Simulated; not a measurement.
# RbCaBr3: results and run times by method

The system is a crystal of composition RbCaBr3. A relaxation of cell and atoms at the r²SCAN+rVV10 level (10 atoms, 4×4×4 k mesh) finished in 58 s, on 4 threads of an Arm Neoverse V2. Every run below took under a minute.

Starting cell: 10 atoms, space group I4/mcm, edges of 7.911 Å, angles of 121.4°, 121.4° and 87.6°, 34.23 Å³ per atom. Relaxation of cell and atoms, run with an electronic-structure code. Settings: plane waves to 500 eV with PAW; a 4×4×4 k mesh; no spin polarisation. r²SCAN+rVV10 took 58 s on 4 threads of an Arm Neoverse V2. Result: relaxed volume 34.48 Å³/atom, gap 5.10 eV.

Starting cell: 10 atoms, space group I4/mcm, edges of 8.119 Å, angles of 120.2°, 120.2° and 89.7°, 37.76 Å³ per atom. Relaxation of cell and atoms, computed with an electronic-structure code. Further output: fields on a grid. Settings: plane waves to 420 eV with PAW; a 4×4×4 k mesh; no spin polarisation. PBEsol took 30 s on 4 threads of an Arm Neoverse V2. Result: relaxed volume 34.23 Å³/atom, gap 4.38 eV.

The r²SCAN+rVV10 run was launched with `dft run input.yaml --threads 4 --pin off --max-ram 4608MiB --backend cpu --events-out ev --progress --plain --runs-dir out`.

Times are wall-clock times, each measured once on a host shared with other jobs, which makes it rough. The program was a development build of December 2026, and later builds may differ in speed. Gaps are read on the k mesh, which can miss the band edges. The results hold for the settings shown, and need not be converged.
